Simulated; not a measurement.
What r²SCAN and CCSD(T) cost for C3H2N4

C3H2N4 (SMILES N#Cc1cn[nH]n1) has 9 atoms, and is taken here as neutral and with spin multiplicity 1. A run at the CCSD(T)/def2-SVP level (108 basis functions) finished in 36 s, on 2 threads of an Intel Xeon at 2.5 GHz (Skylake/Cascade Lake).

Neighbour distances include: N–N 1.30 to 1.31 Å, C–N 1.16 to 1.34 Å, C–C 1.41 to 1.42 Å, N–H 1.01 Å. Single points, run with an electronic-structure code. Each run used 2 threads of an Intel Xeon at 2.5 GHz (Skylake/Cascade Lake).

Method   Basis                       Energy (hartree)  Correlation energy (hartree)  Wall time  Notes
MP2      def2-TZVPP (245 functions)  −333.87406        −1.24557                      28 s       7 frozen orbitals
CCSD(T)  def2-SVP (108 functions)    −333.32454        −1.08092                      36 s       7 frozen orbitals

No ratio is drawn from the two times, since the runs differ in settings.

Another geometry was used too. Neighbour distances include: N–N 1.31 Å, C–N 1.15 to 1.33 Å, C–C 1.41 to 1.42 Å, N–H 1.01 Å. Single point, computed with an electronic-structure code. Settings: def2-SVP (108 functions); no search from other starts. r²SCAN-D4 took 3.9 s on 2 threads of an Intel Xeon at 2.5 GHz (Skylake/Cascade Lake). Result: energy −334.04017 hartree, HOMO–LUMO gap 5.40 eV.

The CCSD(T)/def2-SVP run was launched with:
    dft run input.yaml --threads 2 --pin off --max-ram 5220MiB --events-out events.jsonl --progress --plain --runs-dir runs

Each time is the wall time of a single run on a shared host, where other jobs can slow it. The times of the program are those of a development build of December 2026. Unless noted, its times include a search for a lower state from other starts. Results belong to these settings; their convergence is not shown here.
